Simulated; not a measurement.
C2HBS at 2 levels of theory: results, times and hardware

C2HBS (SMILES S=c1bc1) has 5 atoms, and is taken here as neutral and with spin multiplicity 1. A run at the r²SCAN-D4/def2-SVP level (65 basis functions) needed 0.99 s, on 2 threads of an Arm Neoverse V1. Every run below took under ten seconds.

Neighbour distances: C–S 1.60 Å, C–C 1.46 Å, B–C 1.41 to 1.48 Å, C–H 1.07 Å. Single points, computed with an electronic-structure code. Hardware for each run: 2 threads of an Arm Neoverse V1.

Method     Basis                    Energy (hartree)  Wall time  Notes
r²SCAN-D4  def2-SVP (65 functions)  −499.42500        0.99 s     no search from other starts
HF         STO-3G (25 functions)    −492.69492        0.08 s

No ratio is drawn from the two times, since the runs differ in settings.

The r²SCAN-D4/def2-SVP run was launched with:
    dft run input.yaml --threads 2 --pin off --max-ram 4350MiB --events-out events.jsonl --progress --plain --runs-dir runs

Times are wall-clock times, each measured once on a host shared with other jobs, which makes it rough. The times of the program are those of a development build of December 2026. Unless noted, its times include a search for a lower state from other starts. Results belong to these settings; their convergence is not shown here.
